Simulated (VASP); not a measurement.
# Timings for Mn2CdN2: PBE, r²SCAN and more

The system is a crystal of composition Mn2CdN2. A run at the r²SCAN level (5 atoms, 7×7×3 k mesh) finished in 18 min in VASP, with 1 MPI rank on an AMD EPYC 7R13 (Zen 3).

Cell: 5 atoms, space group C2/m, edges of 3.170, 3.170 and 7.844 Å, angles of 105°, 105° and 61.7°, 13.24 Å³ per atom. Single points with forces, stress and populations, run with VASP 6.6.1. Settings: plane waves to 520 eV with PAW (Cd, Mn_pv, N); spin-polarised.
- PBE (10×10×4 mesh; also fields on a grid): 5.3 min with 1 MPI rank on an AMD EPYC 9R45 (Zen 5); no gap, pressure −1.2 GPa, largest force 0.185 eV/Å, net moment 2.65 μB
- RPBE (10×10×4 mesh): 7.8 min with 1 MPI rank on an Intel Xeon Platinum 8375C (Ice Lake); no gap, pressure 3.2 GPa, largest force 0.141 eV/Å, net moment 2.81 μB
- r²SCAN (7×7×3 mesh): 18 min with 1 MPI rank on an AMD EPYC 7R13 (Zen 3); no gap, pressure 0.7 GPa, largest force 0.441 eV/Å, net moment 3.89 μB

No ratio to PBE is drawn for r²SCAN, since the runs differ in hardware and settings.

The r²SCAN run was launched with `mpirun -np 1 vasp_std > vasp.out`.

Times are wall-clock times, each measured once on a host shared with other jobs, which makes it rough. The results hold for the settings shown, and need not be converged.
